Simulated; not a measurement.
# What PBE and r²SCAN cost for Cu2Al

The system is a crystal of composition Cu2Al. A run at the r²SCAN level (12 atoms, 6×8×4 k mesh) needed 60 s, on 1 thread of an Intel Xeon 6975P-C (Granite Rapids). Every run below took under five minutes.

Cell: 12 atoms, space group Pnma, edges of 5.205, 3.783 and 7.800 Å, angles of 90°, 12.80 Å³ per atom. Single points with forces and stress, computed with an electronic-structure code. Settings: a 6×8×4 k mesh; no spin polarisation. Hardware for each run: 1 thread of an Intel Xeon 6975P-C (Granite Rapids).
- PBE (plane waves to 420 eV with PAW; also bands on a path, DOS, populations and fields on a grid): 2.1 min; no gap, pressure 0.0 GPa, largest force 0.001 eV/Å
- r²SCAN (plane waves to 500 eV with PAW): 60 s; no gap, pressure −4.7 GPa, largest force 0.026 eV/Å

No ratio is drawn from the two times, since the runs differ in settings.

The r²SCAN run was launched with `dft run input.yaml --threads 1 --pin off --max-ram 2560MiB --backend cpu --events-out ev --progress --plain --runs-dir out`.

Each time is the wall time of a single run on a shared host, where other jobs can slow it. The program was a development build of December 2026, and later builds may differ in speed. The results hold for the settings shown, and need not be converged.
